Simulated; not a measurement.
# The cost of calculations on C2HNSe

C2HNSe has 5 atoms, and is taken here as neutral and with spin multiplicity 1. A run at the r²SCAN-D4/def2-SVP level (79 basis functions) finished in 1.9 s, on 1 thread of an AMD EPYC 7R43 (Zen 3). Every run below took under ten seconds.

Neighbour distances: C–Se 1.65 Å, C–N 1.14 Å, C–H 1.06 Å. No bond of normal length joins CSe and CHN, which come within 2.60 Å. Single points, computed with an electronic-structure code. Each run used 1 thread of an AMD EPYC 7R43 (Zen 3).
- r²SCAN-D4 (def2-SVP, 79 functions; no search from other starts): 1.9 s; energy −2532.49438 hartree
- HF (STO-3G, 34 functions): 0.47 s; energy −2502.50623 hartree

No cost ratio is given, since the runs differ in settings.

The r²SCAN-D4/def2-SVP run was launched with `dft run input.yaml --threads 1 --pin off --max-ram 2610MiB --events-out events.jsonl --progress --plain --runs-dir runs`.

Times are wall-clock times, each measured once on a host shared with other jobs, which makes it rough. The program was a development build of December 2026, and later builds may differ in speed. Unless noted, its times include a search for a lower state from other starts. Results belong to these settings; their convergence is not shown here.
